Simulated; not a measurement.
# Mo23S49: results and run times by method

The system is a supercell of composition Mo23S49 with a charge of +2 per cell. A run at the HSE06 level (72 atoms, 1×1×1 shifted k mesh) needed 44 s, on one NVIDIA H100 GPU and 4 threads of an AMD EPYC 7R13 (Zen 3), building on an earlier run. Every run below took under a minute.

Cell: 72 atoms, edges of 10.816, 10.816 and 12.083 Å, angles of 90°, 90° and 120°, 17.00 Å³ per atom. Single points with forces, computed with an electronic-structure code. Settings: no spin polarisation. Each run used one NVIDIA H100 GPU and 4 threads of an AMD EPYC 7R13 (Zen 3).

| Method | Basis | k mesh | Gap (eV) | Largest force (eV/Å) | Wall time | Notes |
| --- | --- | --- | --- | --- | --- | --- |
| PBE | PAW (an earlier set), 420 eV | 2×2×2 shifted | none | 0.422 | 16 s | started from an earlier run; also populations and analysis of states |
| r²SCAN | PAW (an earlier set), 500 eV | 1×1×1 shifted | 0.22 | 0.226 | 14 s |  |
| HSE06 | PAW (an earlier set), 420 eV | 1×1×1 shifted | – | 0.577 | 44 s | started from an earlier run; also populations and analysis of states |

No ratio to PBE is drawn for r²SCAN or HSE06, since the runs differ in settings. At one k point in this cell, the results of HSE06 may be off.

Each time is the wall time of a single run on a host shared with other jobs, which makes it rough. Other jobs may have used the GPU too. The times of the program are those of a development build of December 2026. Gaps lie between the cell's highest filled and lowest empty level on the k mesh. Results belong to these settings; their convergence is not shown here.
